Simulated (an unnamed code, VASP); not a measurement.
# What r²SCAN cost for CaTiBr6

The system is a crystal of composition CaTiBr6. A relaxation of cell and atoms at the r²SCAN+rVV10 level (8 atoms, 4×4×2 k mesh) finished in 3.0 min in the unnamed code, on 4 threads of an Arm Neoverse V1.

Starting cell: 8 atoms, space group Amm2, edges of 5.749, 5.749 and 10.043 Å, angles of 90°, 90° and 93.1°, 41.42 Å³ per atom. Relaxation of cell and atoms, computed with the unnamed code. Settings: plane waves to 500 eV with PAW; a 4×4×2 k mesh; no spin polarisation. r²SCAN+rVV10 took 3.0 min on 4 threads of an Arm Neoverse V1. Result: relaxed volume 41.75 Å³/atom, gap 0.69 eV.

The cell is the same as at the start above. Single point with forces and stress, run with VASP 6.6.1. Settings: plane waves to 500 eV with PAW (Br, Ca_sv, Ti_sv); a 4×4×2 k mesh; no spin polarisation; PBEsol. Result: gap 0.58 eV, pressure 0.0 GPa, largest force 0.012 eV/Å.

The r²SCAN+rVV10 run was launched with `dft run input.yaml --threads 4 --pin off --max-ram 4608MiB --backend cpu --events-out ev --progress --plain --runs-dir out`.

Each time is the wall time of a single run on a shared host, where other jobs can slow it. The times of the unnamed code are those of a development build of December 2026. Gaps are read on the k mesh, which can miss the band edges. Results belong to these settings; their convergence is not shown here.
